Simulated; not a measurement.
# What LDA and CCSD(T) cost for SiNH2SCl2

SiNH2SCl2 (SMILES N[Si]([S])(Cl)Cl) has 7 atoms, and is taken here as neutral and with spin multiplicity 2. A run at the CCSD(T)/def2-TZVPP level (227 basis functions) needed 6.7 min, on 4 threads of an Arm Neoverse V2. Every run below took under ten minutes.

Neighbour distances: Si–Cl 2.04 Å, Si–S 2.09 Å, Si–N 1.70 Å, N–H 1.01 Å. Single points, run with an electronic-structure code. Settings: unrestricted. Hardware for each run: 4 threads of an Arm Neoverse V2.

| Method | Basis | Energy (hartree) | Correlation energy (hartree) | Dipole (D) | Wall time | Notes |
| --- | --- | --- | --- | --- | --- | --- |
| LDA | def2-TZVPP (227 functions) | −1658.30938 | – | – | 3.2 s |  |
| revPBE-D4 | def2-TZVPP (227 functions) | −1663.95573 | – | – | 6.0 s |  |
| B97M-V | def2-TZVPP (227 functions) | −1663.83300 | – | – | 22 s |  |
| r²SCAN-D4 | def2-TZVPP (227 functions) | −1664.11825 | – | 2.71 | 13 s | also forces |
| HSE06-D4 | def2-TZVPP (227 functions) | −1663.60564 | – | – | 17 s |  |
| PBE0-D4 | def2-TZVPP (227 functions) | −1663.63772 | – | – | 17 s |  |
| r²SCAN0-D4 | def2-TZVPP (227 functions) | −1664.09642 | – | – | 27 s |  |
| B2PLYP | def2-TZVPP (227 functions) | −1663.70498 | – | – | 17 s | 21 frozen orbitals |
| MP2 | def2-QZVPP (397 functions) | −1662.28026 | −0.92352 | – | 65 s | 21 frozen orbitals |
| RPA@PBE | def2-TZVPP (227 functions) | −1662.64011 | −1.40943 | – | 12 s | 21 frozen orbitals |
| CCSD(T) | def2-TZVPP (227 functions) | −1662.25055 | −0.94224 | – | 6.7 min | 21 frozen orbitals |

No ratio to LDA/def2-TZVPP is drawn for the higher levels, because of different settings or searches for a lower state.

The CCSD(T)/def2-TZVPP run was launched with `dft run in.yaml --threads 4 --pin off --events-out ev --progress --plain --max-ram 10444MiB`.

Each time is the wall time of a single run on a shared host, where other jobs can slow it. The program was a development build of December 2026, and later builds may differ in speed. Unless noted, its times include a search for a lower state from other starts. Results belong to these settings; their convergence is not shown here.
